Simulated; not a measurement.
# Timings for C2H3S: PBE, CCSD(T) and more

C2H3S has 6 atoms, and is taken here with a charge of −1 and with spin multiplicity 1. A run at the CCSD(T)/def2-TZVPPD level (176 basis functions) finished in 25 s, on 2 threads of an Arm Neoverse V1.

Neighbour distances: C–S 1.61 Å, S–H 1.37 Å, C–H 1.10 Å. Single points, computed with an electronic-structure code. Settings: def2-TZVPPD (176 functions). Hardware for each run: 2 threads of an Arm Neoverse V1.

| Method | Energy (hartree) | Correlation energy (hartree) | HOMO–LUMO gap (eV) | Wall time | Notes |
| --- | --- | --- | --- | --- | --- |
| PBE-D4 | −475.78543 | – | – | 1.5 s |  |
| r²SCAN-D4 | −475.97513 | – | – | 3.3 s |  |
| B3LYP-D4 | −476.07204 | – | – | 2.5 s |  |
| PBE0-D4 | −475.80784 | – | 3.55 | 2.1 s |  |
| ωB97M-V | −475.97117 | – | – | 7.5 s |  |
| CCSD(T) | −475.39390 | −0.61338 | – | 25 s | 7 frozen orbitals |

At the same numerical settings on the same kind of machine, r²SCAN-D4 took about 2.2 times as long as PBE-D4, ωB97M-V about 5.0 times and CCSD(T) about 17 times. The highest filled level lies above zero in at least one run, where the extra charge is then held only by the finite basis.

The CCSD(T) run was launched with `dft run in.yaml --threads 2 --pin off --events-out ev --progress --plain --max-ram 4352MiB`.

Times are wall-clock times, each measured once on a shared host, where other jobs can slow it. The program was a development build of December 2026, and later builds may differ in speed. Unless noted, its times include a search for a lower state from other starts. Results belong to these settings; their convergence is not shown here.
